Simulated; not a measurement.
Al2O at 9 levels of theory: results, times and hardware

Al2O has 3 atoms, and is taken here with a charge of +1 and with spin multiplicity 2. A run at the RPA@PBE/cc-pVTZ level (98 basis functions) took 7.0 s, on one NVIDIA H100 GPU and 2 threads of an AMD EPYC 7R13 (Zen 3).

Neighbour distances: Al–O 1.70 Å. Single points, computed with an electronic-structure code. Settings: cc-pVTZ (98 functions); unrestricted.

Method    Energy (hartree)  Correlation energy (hartree)  Wall time  Hardware                                            Notes
PBE       −559.57827        –                             6.0 s      1 × NVIDIA H100 + 2 threads, AMD EPYC 7R13 (Zen 3)
r²SCAN    −559.83044        –                             6.5 s      1 × NVIDIA H100 + 2 threads, AMD EPYC 7R13 (Zen 3)  also forces
HF        −558.56844        –                             6.0 s      1 thread, AMD EPYC 7R13 (Zen 3)
B3LYP     −559.96875        –                             4.8 s      1 × NVIDIA H100 + 2 threads, AMD EPYC 7R13 (Zen 3)
PBE0      −559.61158        –                             8.0 s      1 × NVIDIA H100 + 2 threads, AMD EPYC 7R13 (Zen 3)  also forces
ωB97M-V   −559.88008        –                             9.0 s      1 × NVIDIA H100 + 2 threads, AMD EPYC 7R13 (Zen 3)  also forces
PBE-QIDH  −559.41582        –                             10 s       1 × NVIDIA H100 + 2 threads, AMD EPYC 7R13 (Zen 3)  11 frozen orbitals
RPA@PBE   −559.08424        −0.54615                      7.0 s      1 × NVIDIA H100 + 2 threads, AMD EPYC 7R13 (Zen 3)  11 frozen orbitals

No ratio to PBE is drawn for the higher levels, because of different settings or searches for a lower state.

Neighbour distances: Al–O 1.70 Å. Single points, computed with an electronic-structure code.

Method           Basis                       Energy (hartree)  Wall time  Hardware                   Notes
PBE              def2-QZVPP (197 functions)  −559.60356        13 s       1 thread, Arm Neoverse V2  unrestricted
SC-NEVPT2(11,7)  cc-pVDZ (50 functions)      −558.73552        2.4 s      1 thread, Arm Neoverse V1  frozen core; restricted open-shell; no search from other starts

No cost ratio is given, since the runs differ in hardware and settings.

The RPA@PBE/cc-pVTZ run was launched with:
    dft run in.yaml --threads 2 --pin off --events-out ev --progress --plain --max-ram 24576MiB --backend cuda --devices 0, --max-vram 18GiB

Each time is the wall time of a single run on a shared host, where other jobs can slow it. Other jobs may have used the GPU too. The times of the program are those of a development build of December 2026. Unless noted, its times include a search for a lower state from other starts. Results belong to these settings; their convergence is not shown here.
